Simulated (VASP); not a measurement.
# Timings for Cd2Zn5Te: PBE and r²SCAN

The system is a crystal of composition Cd2Zn5Te. A run at the r²SCAN level (8 atoms, 12×12×2 k mesh) needed 25 min in VASP, with 1 MPI rank on an AMD EPYC (Zen 5).

Cell: 8 atoms, space group P-3m1, edges of 3.026, 3.026 and 20.279 Å, angles of 90°, 90° and 120°, 20.10 Å³ per atom. Single points with forces, stress and fields on a grid, run with VASP 6.6.1. Settings: a 12×12×2 k mesh; no spin polarisation. Hardware for each run: 1 MPI rank on an AMD EPYC (Zen 5).
- PBE (plane waves to 520 eV with PAW (Cd, Te, Zn)): 4.7 min; no gap, pressure 0.2 GPa, largest force 0.007 eV/Å
- r²SCAN (plane waves to 550 eV with PAW (Cd, Te, Zn)): 25 min; no gap, pressure −2.5 GPa, largest force 0.109 eV/Å

No ratio is drawn from the two times, since the runs differ in settings. The time of r²SCAN includes a first step with PBE, which took 4.6 min.

Each step of the r²SCAN run was launched with `mpirun -np 1 vasp_std > vasp.out`.

Each time is the wall time of a single run on a host shared with other jobs, which makes it rough. Results belong to these settings; their convergence is not shown here.
